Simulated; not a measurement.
# What PBE and r²SCAN cost for La2GeO5

The system is a periodic cell of composition La2GeO5. A run at the r²SCAN level (32 atoms, 3×3×4 k mesh) finished in 5.5 min, on 1 thread of an Arm Neoverse V2. Every run below took under ten minutes.

Cell: 32 atoms, space group P2_1/c, edges of 9.608, 7.473 and 7.101 Å, angles of 90°, 107.4° and 90°, 15.20 Å³ per atom. Single points with forces, stress, populations and field gradients, computed with an electronic-structure code. Settings: a 3×3×4 k mesh; no spin polarisation. Each run used 1 thread of an Arm Neoverse V2.

| Method | Basis | Gap (eV) | Pressure (GPa) | Largest force (eV/Å) | Wall time | Notes |
| --- | --- | --- | --- | --- | --- | --- |
| PBE | PAW, 420 eV | 4.18 | 3.2 | 0.433 | 2.8 min |  |
| r²SCAN | PAW, 500 eV | 4.70 | 0.2 | 0.161 | 5.5 min | also fields on a grid |

No cost ratio is given, since the runs differ in settings.

The r²SCAN run was launched with `dft run input.yaml --threads 1 --pin off --max-ram 3072MiB --backend cpu --events-out ev --progress --plain --runs-dir out`.

Times are wall-clock times, each measured once on a shared host, where other jobs can slow it. The times of the program are those of a development build of December 2026. Gaps are read on the k mesh, which can miss the band edges. The results hold for the settings shown, and need not be converged.
